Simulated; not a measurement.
# Timings for WNH2SOCl: MP2 and CCSD(T)

WNH2SOCl has 7 atoms, and is taken here as neutral and with spin multiplicity 1. A run at the CCSD(T)/def2-SVP level (106 basis functions) took 16 s, on 2 threads of an Arm Neoverse V2. Every run below took under a minute.

Neighbour distances include: W–Cl 2.29 Å, W–S 2.34 Å, W–O 1.70 Å, W–N 1.74 Å. Single points, run with an electronic-structure code. Settings: core potential. Each run used 2 threads of an Arm Neoverse V2.
- MP2 (def2-TZVPP, 230 functions; 12 frozen orbitals): 6.6 s; energy −1055.46024 hartree, correlation energy −1.34205 hartree
- CCSD(T) (def2-SVP, 106 functions; 12 frozen orbitals): 16 s; energy −1054.66014 hartree, correlation energy −1.03833 hartree

No ratio is drawn from the two times, since the runs differ in settings.

The CCSD(T)/def2-SVP run was launched with `dft run input.yaml --threads 2 --pin off --max-ram 5220MiB --events-out events.jsonl --progress --plain --runs-dir runs`.

Times are wall-clock times, each measured once on a host shared with other jobs, which makes it rough. The program was a development build of December 2026, and later builds may differ in speed. Unless noted, its times include a search for a lower state from other starts. The results hold for the settings shown, and need not be converged.
